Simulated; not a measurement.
# Timings for MgGeN2: PBE, HSE06 and more

The system is a periodic cell of composition MgGeN2. A run at the HSE06 level (4 atoms, 6×6×4 k mesh) finished in 50 s, on 4 threads of an Arm Neoverse V2.

Cell: 4 atoms, edges of 3.206, 3.229 and 5.358 Å, angles of 90°, 90° and 120.7°, 11.92 Å³ per atom. Single points with forces, stress and bands on a path, run with an electronic-structure code. Settings: no spin polarisation. Each one ran with 4 threads of an Arm Neoverse V2.

| Method | Basis | k mesh | Gap (eV) | Pressure (GPa) | Largest force (eV/Å) | Wall time |
| --- | --- | --- | --- | --- | --- | --- |
| PBE | PAW, 420 eV | 12×12×6 | 0.24 | 5.1 | 0.344 | 10 s |
| r²SCAN | PAW, 500 eV | 12×12×6 | 0.60 | 0.0 | 0.002 | 23 s |
| HSE06 | PAW, 420 eV | 6×6×4 | 1.42 | −0.9 | 0.165 | 50 s |

No ratio to PBE is drawn for r²SCAN or HSE06, since the runs differ in settings.

The HSE06 run was launched with `dft run input.yaml --threads 4 --pin off --max-ram 3686MiB --backend cpu --events-out ev --progress --plain --runs-dir out`.

Times are wall-clock times, each measured once on a shared host, where other jobs can slow it. The times of the program are those of a development build of December 2026. Gaps are read on the k mesh, which can miss the band edges. Results belong to these settings; their convergence is not shown here.
